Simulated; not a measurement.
# The cost of calculations on C28H24N6S6Si2

C28H24N6S6Si2 (SMILES C[Si](C)(C)C#Cc1cnc(-c2cnc(-c3cnc(-c4cnc(-c5cnc(-c6cnc(C#C[Si](C)(C)C)s6)s5)s4)s3)s2)s1) has 66 atoms, and is taken here as neutral and with spin multiplicity 3, which need not be its ground state. A run at the PBE0-D4/def2-SVP level (740 basis functions) took 18 s, on one NVIDIA H100 GPU and 4 threads of an AMD EPYC 7R13 (Zen 3). Every run below took under a minute.

Neighbour distances include: C–S 1.74 to 1.78 Å, Si–C 1.85 to 1.89 Å, C–N 1.32 to 1.35 Å, C–C 1.24 to 1.44 Å. Single points, run with an electronic-structure code. Settings: def2-SVP (740 functions); unrestricted; no search from other starts; density fitting. Hardware for each run: one NVIDIA H100 GPU and 4 threads of an AMD EPYC 7R13 (Zen 3).
- PBE-D4 (started from an earlier run): 16 s; energy −4373.15717 hartree
- PBE0-D4: 18 s; energy −4373.43571 hartree

No cost ratio is given, since the runs differ in settings.

The PBE0-D4 run was launched with `dft run in.yaml --threads 4 --pin off --events-out ev --progress --plain --max-ram 66560MiB --backend cuda --devices 0, --max-vram 37GiB`.

Times are wall-clock times, each measured once on a host shared with other jobs, which makes it rough. Other jobs may have used the GPU too. The program was a development build of December 2026, and later builds may differ in speed. Results belong to these settings; their convergence is not shown here.
